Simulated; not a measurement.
# Cd6: results and run times by method

Cd6 has 6 atoms, and is taken here as neutral and with spin multiplicity 3, which need not be its ground state. A run at the PBE0/def2-TZVP level (240 basis functions) finished in 76 s, on 4 threads of an Arm Neoverse N1.

Neighbour distances: Cd–Cd 3.11 to 3.26 Å. Single points, computed with an electronic-structure code. Settings: def2-TZVP (240 functions); unrestricted; no search from other starts; core potential. Each run used 4 threads of an Arm Neoverse N1.

| Method | Energy (hartree) | Wall time | Notes |
| --- | --- | --- | --- |
| LDA | −1004.93959 | 32 s | started from an earlier run |
| PBE | −1006.70368 | 42 s | started from an earlier run |
| PBE0 | −1006.61784 | 76 s |  |

No ratio to PBE is drawn for PBE0, since the runs differ in settings.

The PBE0 run was launched with `dft run in.yaml --threads 4 --pin off --events-out ev --progress --plain --max-ram 8704MiB`.

Times are wall-clock times, each measured once on a host shared with other jobs, which makes it rough. The times of the program are those of a development build of December 2026. The results hold for the settings shown, and need not be converged.
